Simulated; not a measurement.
# What ωB97 and PBE0 cost for C2H6Sn

C2H6Sn has 9 atoms, and is taken here with a charge of −1 and with spin multiplicity 2. A run at the PBE0-D4/def2-TZVP level (148 basis functions) finished in 2.9 s, on 4 threads of an Arm Neoverse V1.

Neighbour distances: Sn–C 2.13 Å, C–C 1.33 Å, Sn–H 1.71 Å, C–H 1.09 Å. Single point with forces, computed with an electronic-structure code. Settings: def2-TZVP (148 functions); unrestricted; no search from other starts; core potential. PBE0-D4 took 2.9 s on 4 threads of an Arm Neoverse V1. Result: energy −293.94895 hartree.

Another geometry was used too. Neighbour distances: Sn–C 2.10 Å, C–C 1.28 Å, Sn–H 1.73 to 1.89 Å, C–H 1.00 to 1.22 Å. The geometry need not be a minimum. Single point with forces, run with an electronic-structure code. Settings: def2-mTZVP (92 functions); unrestricted; scalar-relativistic; core potential. ωB97 took 7.0 s on 4 threads of an Arm Neoverse V1. Result: energy −294.03706 hartree.

The PBE0-D4/def2-TZVP run was launched with `dft run in.yaml --threads 4 --pin off --events-out ev --progress --plain --max-ram 3916MiB`.

Times are wall-clock times, each measured once on a host shared with other jobs, which makes it rough. The program was a development build of December 2026, and later builds may differ in speed. Unless noted, its times include a search for a lower state from other starts. The results hold for the settings shown, and need not be converged.
